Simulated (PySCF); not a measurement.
# The cost of calculations on C6H7ClF2

C6H7ClF2 (SMILES C=C(C=CC(F)F)CCl) has 16 atoms, and is taken here as neutral and with spin multiplicity 1. A TDDFT calculation at the PBE0/def2-SVPD level (249 basis functions) finished in 63 s in PySCF, on 1 thread of an Arm Neoverse V2.

Neighbour distances: C–Cl 1.80 Å, C–F 1.35 to 1.36 Å, C–C 1.33 to 1.50 Å, C–H 1.08 to 1.10 Å. TDDFT calculations with polarisability, run with PySCF 2.14.0 (with in-house routines). Settings: density fitting. Each run used 1 thread of an Arm Neoverse V2.

| Method | Basis | Lowest singlet excitation (eV) | HOMO–LUMO gap (eV) | Wall time | Notes |
| --- | --- | --- | --- | --- | --- |
| HCTH407 | ANO-RCC-VDZP (165 functions) | 4.83 | 3.95 | 1.8 min | 6 singlets and 2 triplets |
| PBE0 | def2-SVPD (249 functions) | 5.55 | 5.82 | 63 s | 6 singlets and 2 triplets |

No cost ratio is given, since the runs differ in settings.

Times are wall-clock times, each measured once on a host shared with other jobs, which makes it rough. The results hold for the settings shown, and need not be converged.
